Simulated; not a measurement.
# Timings for C4H3ClF2O2: r²SCAN, CCSD(T) and more

C4H3ClF2O2 (SMILES C=C(Cl)OC(=O)C(F)F) has 12 atoms, and is taken here as neutral and with spin multiplicity 1. A run at the CCSD(T)/def2-SVP level (145 basis functions) took 51 s, on 4 threads of an Arm Neoverse V1.

Neighbour distances include: C–Cl 1.74 Å, C–F 1.35 to 1.36 Å, C–O 1.20 to 1.38 Å, C–C 1.34 to 1.54 Å. Single points, run with an electronic-structure code. Each run used 4 threads of an Arm Neoverse V1.
- MP2 (def2-TZVPP, 332 functions; 13 frozen orbitals): 12 s; energy −963.27674 hartree, correlation energy −1.77284 hartree
- CCSD(T) (def2-SVP, 145 functions; 13 frozen orbitals): 51 s; energy −962.20492 hartree, correlation energy −1.46711 hartree

No ratio is drawn from the two times, since the runs differ in settings.

Another geometry was used too. Neighbour distances include: C–Cl 1.72 Å, C–F 1.34 to 1.35 Å, C–O 1.19 to 1.38 Å, C–C 1.32 to 1.55 Å. Single point, computed with an electronic-structure code. Settings: def2-SVP (145 functions); no search from other starts. r²SCAN-D4 took 2.2 s on 4 threads of an Arm Neoverse V1. Result: energy −963.72839 hartree.

The CCSD(T)/def2-SVP run was launched with `dft run input.yaml --threads 4 --pin off --max-ram 7830MiB --events-out events.jsonl --progress --plain --runs-dir runs`.

Each time is the wall time of a single run on a host shared with other jobs, which makes it rough. The program was a development build of December 2026, and later builds may differ in speed. Unless noted, its times include a search for a lower state from other starts. The results hold for the settings shown, and need not be converged.
